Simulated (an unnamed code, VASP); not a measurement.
# What PBE and HSE06 cost for NaAuGe

The system is a crystal of composition NaAuGe. A run at the HSE06 level (6 atoms, 3×3×3 k mesh) needed 59 min in VASP, with 1 MPI rank on an Intel Xeon Platinum 8375C (Ice Lake).

Cell: 6 atoms, space group Imm2, edges of 5.701, 4.445 and 5.701 Å, angles of 67.1°, 100.7° and 112.9°, 20.40 Å³ per atom. Single point with forces and stress, run with VASP 6.6.1. Settings: plane waves to 410 eV with PAW (Au, Ge_d, Na_pv); a 3×3×3 k mesh; no spin polarisation. HSE06 took 59 min with 1 MPI rank on an Intel Xeon Platinum 8375C (Ice Lake). Result: no gap, pressure −0.4 GPa, largest force 0.114 eV/Å.

The time of HSE06 includes a first step with PBE, which took 24 s.

Starting cell: 6 atoms, space group Imm2, edges of 5.671 Å, angles of 134.1°, 100.7° and 96.8°, 20.09 Å³ per atom. Relaxation of cell and atoms, run with the unnamed code. Settings: plane waves to 420 eV with PAW (an earlier set); a 6×6×6 k mesh; no spin polarisation; PBE. Result: relaxed volume 21.05 Å³/atom, no gap.

Each step of the HSE06 run was launched with `mpirun -np 1 vasp_std > vasp.out`.

Each time is the wall time of a single run on a host shared with other jobs, which makes it rough. The 3×3×3 mesh is coarse, and a denser one would cost more. Results belong to these settings; their convergence is not shown here.
